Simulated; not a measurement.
# How long does CCSD(T) take for C5H6AlF3?

C5H6AlF3 has 15 atoms, and is taken here as neutral and with spin multiplicity 1. A run at the CCSD(T)/def2-SVP level (160 basis functions) finished in 2.1 min, on 2 threads of an Arm Neoverse V1. Every run below took under five minutes.

Neighbour distances include: Al–C 1.95 to 2.32 Å, C–F 1.33 to 1.34 Å, C–C 1.27 to 1.50 Å, Al–H 1.58 Å. Single points, run with an electronic-structure code. Each one ran with 2 threads of an Arm Neoverse V1.

| Method | Basis | Energy (hartree) | Correlation energy (hartree) | Wall time | Notes |
| --- | --- | --- | --- | --- | --- |
| MP2 | def2-TZVPP (374 functions) | −734.85850 | −1.62870 | 25 s | 13 frozen orbitals |
| CCSD(T) | def2-SVP (160 functions) | −733.92831 | −1.37334 | 2.1 min | 13 frozen orbitals |

No ratio is drawn from the two times, since the runs differ in settings.

The CCSD(T)/def2-SVP run was launched with `dft run input.yaml --threads 2 --pin off --max-ram 5220MiB --events-out events.jsonl --progress --plain --runs-dir runs`.

Times are wall-clock times, each measured once on a host shared with other jobs, which makes it rough. The times of the program are those of a development build of December 2026. Unless noted, its times include a search for a lower state from other starts. Results belong to these settings; their convergence is not shown here.
